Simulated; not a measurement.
# How long does r²SCAN take for Li2Sc2H2Te3?

The system is a periodic cell of composition Li2Sc2H2Te3. A run at the r²SCAN level (9 atoms, 6×6×6 k mesh) took 78 s, on 1 thread of an Intel Xeon 6975P-C (Granite Rapids).

Cell: 9 atoms, space group P1, edges of 5.425, 5.959 and 6.937 Å, angles of 114.2°, 105.5° and 94.5°, 21.41 Å³ per atom. Single points with forces and stress, computed with an electronic-structure code. Settings: no spin polarisation. Hardware for each run: 1 thread of an Intel Xeon 6975P-C (Granite Rapids).
- PBE (plane waves to 420 eV with PAW; 4×4×2 mesh): 8.1 s; gap 0.92 eV, pressure 0.0 GPa, largest force 0.036 eV/Å
- r²SCAN (plane waves to 500 eV with PAW; 6×6×6 mesh): 78 s; gap 1.18 eV, pressure −0.1 GPa, largest force 0.075 eV/Å

No cost ratio is given, since the runs differ in settings.

The r²SCAN run was launched with `dft run input.yaml --threads 1 --pin off --max-ram 2560MiB --backend cpu --events-out ev --progress --plain --runs-dir out`.

Times are wall-clock times, each measured once on a shared host, where other jobs can slow it. The times of the program are those of a development build of December 2026. Gaps are read on the k mesh, which can miss the band edges. Results belong to these settings; their convergence is not shown here.
